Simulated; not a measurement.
# LuP5: results and run times by method

The system is a crystal of composition LuP5. A run at the r²SCAN level (12 atoms, 6×4×6 k mesh) took 59 s, on 4 threads of an Arm Neoverse V1. Every run below took under five minutes.

Cell: 12 atoms, space group P2_1/m, edges of 4.907, 9.324 and 5.297 Å, angles of 90°, 102.4° and 90°, 19.72 Å³ per atom. Single points with forces, stress and populations, run with an electronic-structure code. Settings: a 6×4×6 k mesh; no spin polarisation. Each one ran with 4 threads of an Arm Neoverse V1.

| Method | Basis | Gap (eV) | Pressure (GPa) | Largest force (eV/Å) | Wall time | Notes |
| --- | --- | --- | --- | --- | --- | --- |
| LDA | PAW, 420 eV | 0.11 | −5.0 | 0.064 | 26 s |  |
| PBEsol | PAW, 420 eV | 0.12 | −3.1 | 0.044 | 26 s |  |
| r²SCAN | PAW, 500 eV | 0.36 | −1.0 | 0.330 | 59 s | also fields on a grid |

No ratio to LDA is drawn for r²SCAN, since the runs differ in settings.

Starting cell: 12 atoms, space group P2_1/m, edges of 4.812, 9.216 and 5.218 Å, angles of 90°, 102.9° and 90°, 18.79 Å³ per atom. Relaxation of cell and atoms, run with an electronic-structure code. Further output: fields on a grid. Settings: plane waves to 500 eV with PAW; a 6×4×4 k mesh; no spin polarisation. r²SCAN+rVV10 took 4.0 min on 4 threads of an Arm Neoverse V1. Result: relaxed volume 19.40 Å³/atom, gap 0.33 eV.

The r²SCAN run was launched with `dft run input.yaml --threads 4 --pin off --max-ram 8192MiB --backend cpu --events-out ev --progress --plain --runs-dir out`.

Each time is the wall time of a single run on a shared host, where other jobs can slow it. The times of the program are those of a development build of December 2026. Gaps are read on the k mesh, which can miss the band edges. Results belong to these settings; their convergence is not shown here.
